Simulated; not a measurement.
# Timings for TiCuF4: PBE and r²SCAN

The system is a crystal of composition TiCuF4. A run at the r²SCAN level (6 atoms, 6×6×10 k mesh) finished in 42 s, on 1 thread of an Arm Neoverse V1. Every run below took under five minutes.

Cell: 6 atoms, space group P-42m, edges of 5.327, 5.327 and 2.975 Å, angles of 90°, 14.07 Å³ per atom. Single points with forces and stress, computed with an electronic-structure code. Settings: a 6×6×10 k mesh; no spin polarisation. Hardware for each run: 1 thread of an Arm Neoverse V1.
- PBE (plane waves to 420 eV with PAW; also bands on a path, DOS, Bader charges, populations and fields on a grid): 2.1 min; no gap, pressure 0.0 GPa, largest force 0.001 eV/Å
- r²SCAN (plane waves to 500 eV with PAW): 42 s; no gap, pressure −3.7 GPa, largest force 0.096 eV/Å

No cost ratio is given, since the runs differ in settings.

The r²SCAN run was launched with `dft run input.yaml --threads 1 --pin off --max-ram 2560MiB --backend cpu --events-out ev --progress --plain --runs-dir out`.

Times are wall-clock times, each measured once on a host shared with other jobs, which makes it rough. The program was a development build of December 2026, and later builds may differ in speed. Results belong to these settings; their convergence is not shown here.
